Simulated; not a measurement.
# Timings for C3H7N3Si: r²SCAN, CCSD(T) and more

C3H7N3Si (SMILES Nn1cncc1[SiH3]) has 14 atoms, and is taken here as neutral and with spin multiplicity 1. A run at the CCSD(T)/def2-SVP level (137 basis functions) finished in 20 s, on 2 threads of an Intel Xeon 6975P-C (Granite Rapids). Every run below took under a minute.

Neighbour distances include: Si–C 1.86 Å, N–N 1.38 Å, C–N 1.31 to 1.39 Å, C–C 1.38 Å. Single points, computed with an electronic-structure code. Each one ran with 2 threads of an Intel Xeon 6975P-C (Granite Rapids).

| Method | Basis | Energy (hartree) | Correlation energy (hartree) | HOMO–LUMO gap (eV) | Dipole (D) | Wall time | Notes |
| --- | --- | --- | --- | --- | --- | --- | --- |
| PBE0 | def2-SVPD (200 functions) | −571.51595 | – | 6.70 | 3.47 | 5.4 s | also forces |
| MP2 | def2-TZVPP (326 functions) | −571.24140 | −1.21225 | – | – | 14 s | 11 frozen orbitals |
| CCSD(T) | def2-SVP (137 functions) | −570.68479 | −1.07476 | – | – | 20 s | 11 frozen orbitals |

No ratio to PBE0/def2-SVPD is drawn for MP2/def2-TZVPP or CCSD(T)/def2-SVP, since the runs differ in settings.

Another geometry was used too. Neighbour distances include: Si–C 1.86 Å, N–N 1.39 Å, C–N 1.31 to 1.38 Å, C–C 1.38 Å. Single point, run with an electronic-structure code. Settings: def2-SVP (137 functions); no search from other starts. r²SCAN-D4 took 2.4 s on 2 threads of an Intel Xeon 6975P-C (Granite Rapids). Result: energy −571.75322 hartree, HOMO–LUMO gap 5.28 eV.

The CCSD(T)/def2-SVP run was launched with `dft run input.yaml --threads 2 --pin off --max-ram 5220MiB --events-out events.jsonl --progress --plain --runs-dir runs`.

Times are wall-clock times, each measured once on a shared host, where other jobs can slow it. The program was a development build of December 2026, and later builds may differ in speed. Unless noted, its times include a search for a lower state from other starts. The results hold for the settings shown, and need not be converged.
